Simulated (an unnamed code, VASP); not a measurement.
# The cost of calculations on B2BiSb3

The system is a crystal of composition B2BiSb3. A relaxation of cell and atoms at the r²SCAN+rVV10 level (6 atoms, 8×8×8 k mesh) finished in 3.5 min in the unnamed code, on 2 threads of an Intel Xeon Platinum 8488C (Sapphire Rapids).

Starting cell: 6 atoms, space group Immm, edges of 6.992 Å, angles of 151.1°, 129.6° and 59.2°, 21.08 Å³ per atom. Relaxation of cell and atoms, run with the unnamed code. Further output: fields on a grid. Settings: plane waves to 500 eV with PAW; an 8×8×8 k mesh; no spin polarisation. r²SCAN+rVV10 took 3.5 min on 2 threads of an Intel Xeon Platinum 8488C (Sapphire Rapids). Result: relaxed volume 21.59 Å³/atom, no gap.

The cell is the same as at the start above. Single point with forces and stress, computed with VASP 6.6.1. Settings: plane waves to 520 eV with PAW (B, Bi_d, Sb); a 6×6×6 k mesh; no spin polarisation; PBEsol. Result: no gap, pressure 0.2 GPa, largest force 0.069 eV/Å.

A busy host probably lengthened the run of PBEsol.

The r²SCAN+rVV10 run was launched with `dft run input.yaml --threads 2 --pin off --max-ram 2211MiB --backend cpu --events-out ev --progress --plain --runs-dir out`.

Times are wall-clock times, each measured once on a host shared with other jobs, which makes it rough. The times of the unnamed code are those of a development build of December 2026. The results hold for the settings shown, and need not be converged.
